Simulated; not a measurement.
# How long does CCSD(T) take for BeNH3?

BeNH3 has 5 atoms, and is taken here with a charge of +1 and with spin multiplicity 2. A run at the CCSD(T)/def2-QZVPP level (183 basis functions) finished in 24 s, on 4 threads of an Arm Neoverse V1.

Neighbour distances: Be–N 1.50 Å, N–H 1.01 Å, Be–H 1.34 Å. Single points, run with an electronic-structure code. Settings: unrestricted.

| Method | Basis | Energy (hartree) | Correlation energy (hartree) | Wall time | Hardware | Notes |
| --- | --- | --- | --- | --- | --- | --- |
| BLYP | def2-QZVPP (183 functions) | −70.96492 | – | 22 s | 1 thread, Arm Neoverse V1 |  |
| PBE | def2-QZVPP (183 functions) | −70.87774 | – | 21 s | 1 thread, Arm Neoverse V1 |  |
| B97M-V | def2-QZVPP (183 functions) | −70.99958 | – | 70 s | 1 thread, Arm Neoverse V1 |  |
| r²SCAN | def2-QZVPP (183 functions) | −70.94158 | – | 40 s | 1 thread, Arm Neoverse V1 |  |
| HF | def2-QZVPP (183 functions) | −70.57658 | – | 5.5 s | 1 thread, Arm Neoverse V1 |  |
| B3LYP | def2-QZVPP (183 functions) | −70.99728 | – | 19 s | 1 thread, Arm Neoverse V1 |  |
| PBE0 | def2-QZVPP (183 functions) | −70.88917 | – | 15 s | 1 thread, Arm Neoverse V1 |  |
| ωB97M-V | def2-QZVPP (183 functions) | −70.94597 | – | 32 s | 1 thread, Arm Neoverse V1 |  |
| B2PLYP | def2-QZVPP (183 functions) | −70.92601 | – | 20 s | 1 thread, Arm Neoverse V1 | 2 frozen orbitals |
| CCSD(T) | def2-TZVPP (92 functions) | −70.80957 | −0.23868 | 9.0 s | 1 × NVIDIA H100 + 2 threads, AMD EPYC 7R13 (Zen 3) | 2 frozen orbitals |
| CCSD(T) | def2-QZVPP (183 functions) | −70.83112 | −0.25454 | 24 s | 4 threads, Arm Neoverse V1 | 2 frozen orbitals |

No ratio to PBE/def2-QZVPP is drawn for the higher levels, because of different hardware or settings or searches for a lower state.

The CCSD(T)/def2-QZVPP run was launched with `dft run in.yaml --threads 4 --pin off --events-out ev --progress --plain --max-ram 9574MiB`.

Times are wall-clock times, each measured once on a host shared with other jobs, which makes it rough. Other jobs may have used the GPU too. The times of the program are those of a development build of December 2026. Unless noted, its times include a search for a lower state from other starts. Results belong to these settings; their convergence is not shown here.
